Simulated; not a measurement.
What PBE and CCSD(T) cost for C2H5F3OTi

C2H5F3OTi has 12 atoms, and is taken here with a charge of +1 and with spin multiplicity 2. A run at the CCSD(T)/def2-TZVPP level (320 basis functions) took 2.0 min, on one NVIDIA H100 GPU and 2 threads of an AMD EPYC 7R13 (Zen 3).

Neighbour distances include: Ti–F 1.76 Å, Ti–O 1.73 Å, C–O 1.40 Å, C–C 1.51 Å. Single points, run with an electronic-structure code. Settings: unrestricted. Hardware for each run: one NVIDIA H100 GPU and 2 threads of an AMD EPYC 7R13 (Zen 3).

Method     Basis                       Energy (hartree)  Correlation energy (hartree)  Wall time  Notes
PBE-D4     def2-TZVPP (320 functions)  −1302.86827       –                             9.1 s
r²SCAN-D4  def2-TZVPP (320 functions)  −1303.30740       –                             13 s
B3LYP-D4   def2-TZVPP (320 functions)  −1303.55220       –                             6.0 s
PBE0-D4    def2-TZVPP (320 functions)  −1302.85326       –                             6.0 s
ωB97M-V    def2-TZVPP (320 functions)  −1303.30539       –                             12 s
B2PLYP     def2-TZVPP (320 functions)  −1303.07150       –                             22 s       11 frozen orbitals
MP2        def2-QZVPP (585 functions)  −1302.20043       −1.85717                      36 s       11 frozen orbitals
CCSD(T)    def2-TZVPP (320 functions)  −1302.12706       −1.82099                      2.0 min    11 frozen orbitals

No ratio to PBE-D4/def2-TZVPP is drawn for the higher levels, because of different settings or searches for a lower state.

The CCSD(T)/def2-TZVPP run was launched with:
    dft run in.yaml --threads 2 --pin off --events-out ev --progress --plain --max-ram 22528MiB --backend cuda --devices 0, --max-vram 18GiB

Each time is the wall time of a single run on a host shared with other jobs, which makes it rough. Other jobs may have used the GPU too. The program was a development build of December 2026, and later builds may differ in speed. Unless noted, its times include a search for a lower state from other starts. The results hold for the settings shown, and need not be converged.
